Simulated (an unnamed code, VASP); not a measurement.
# What PBE and HSE06 cost for Mn3CdCl

The system is a crystal of composition Mn3CdCl. A run at the HSE06 level (5 atoms, 2×2×2 k mesh) finished in 6.0 min in VASP, with 1 MPI rank on an Intel Xeon Platinum 8488C (Sapphire Rapids).

Cell: 5 atoms, space group Pm-3m, edges of 4.535 Å, angles of 90°, 18.65 Å³ per atom. Single point with populations and fields on a grid, computed with VASP 6.6.1. Settings: plane waves to 400 eV with PAW (Cd, Cl, Mn_pv); a 2×2×2 k mesh; spin-polarised. HSE06 took 6.0 min with 1 MPI rank on an Intel Xeon Platinum 8488C (Sapphire Rapids). Result: no gap, pressure −1.2 GPa, net moment 11.52 μB.

The time of HSE06 includes a first step with PBE, which took 17 s.

Starting cell: 5 atoms, space group Pm-3m, edges of 4.498 Å, angles of 90°, 18.20 Å³ per atom. Relaxation of cell and atoms, run with the unnamed code. Further output: DOS, Bader charges, populations and fields on a grid. Settings: plane waves to 420 eV with fully relativistic PAW; a 5×5×5 k mesh; noncollinear spin; started from an earlier run; PBE+SOC on 2 threads of an Arm Neoverse N1. Result: relaxed volume 16.11 Å³/atom, no gap.

Each step of the HSE06 run was launched with `mpirun -np 1 vasp_std > vasp.out`.

Times are wall-clock times, each measured once on a host shared with other jobs, which makes it rough. The unnamed code was a development build of December 2026. The 2×2×2 mesh is coarse, and a denser one would cost more. Results belong to these settings; their convergence is not shown here.
